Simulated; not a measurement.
# C3H6ClLi at 2 levels of theory: results, times and hardware

C3H6ClLi has 11 atoms, and is taken here as neutral and with spin multiplicity 1. A run at the r²SCAN-D4/def2-SVP level (99 basis functions) took 3.3 s, on 1 thread of an Arm Neoverse V2. Every run below took under ten seconds.

Neighbour distances include: C–Cl 1.76 Å, Li–Cl 2.32 Å, C–C 1.32 to 1.49 Å, Li–C 2.26 to 2.37 Å. Single points, run with an electronic-structure code. Each one ran with 1 thread of an Arm Neoverse V2.

| Method | Basis | Energy (hartree) | Wall time | Notes |
| --- | --- | --- | --- | --- |
| r²SCAN-D4 | def2-SVP (99 functions) | −585.22499 | 3.3 s | no search from other starts |
| HF | STO-3G (35 functions) | −577.55865 | 0.20 s |  |

No ratio is drawn from the two times, since the runs differ in settings.

The r²SCAN-D4/def2-SVP run was launched with `dft run input.yaml --threads 1 --pin off --max-ram 2610MiB --events-out events.jsonl --progress --plain --runs-dir runs`.

Each time is the wall time of a single run on a shared host, where other jobs can slow it. The times of the program are those of a development build of December 2026. Unless noted, its times include a search for a lower state from other starts. Results belong to these settings; their convergence is not shown here.
